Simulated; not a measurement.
# The cost of calculations on CHSi2Sn

CHSi2Sn (SMILES [Si]#C[Si]#[SnH]) has 5 atoms, and is taken here as neutral and with spin multiplicity 2. A run at the r²SCAN-D4/def2-SVP level (81 basis functions) finished in 3.3 s, on 1 thread of an Intel Xeon 6975P-C (Granite Rapids). Every run below took under a minute.

Neighbour distances: Sn–Si 2.47 Å, Si–C 1.74 to 1.75 Å, Sn–H 1.85 Å. Single points, computed with an electronic-structure code. Settings: unrestricted. Each one ran with 1 thread of an Intel Xeon 6975P-C (Granite Rapids).

| Method | Basis | Energy (hartree) | Wall time | Notes |
| --- | --- | --- | --- | --- |
| r²SCAN-D4 | def2-SVP (81 functions) | −831.64798 | 3.3 s | no search from other starts; core potential |
| HF | STO-3G (51 functions) | −6572.24118 | 23 s |  |

No ratio is drawn from the two times, since the runs differ in settings. ⟨S²⟩ of the unrestricted determinant reaches 1.93, against 0.75 for a pure spin state.

The r²SCAN-D4/def2-SVP run was launched with `dft run input.yaml --threads 1 --pin off --max-ram 2610MiB --events-out events.jsonl --progress --plain --runs-dir runs`.

Times are wall-clock times, each measured once on a shared host, where other jobs can slow it. The times of the program are those of a development build of December 2026. Unless noted, its times include a search for a lower state from other starts. Results belong to these settings; their convergence is not shown here.
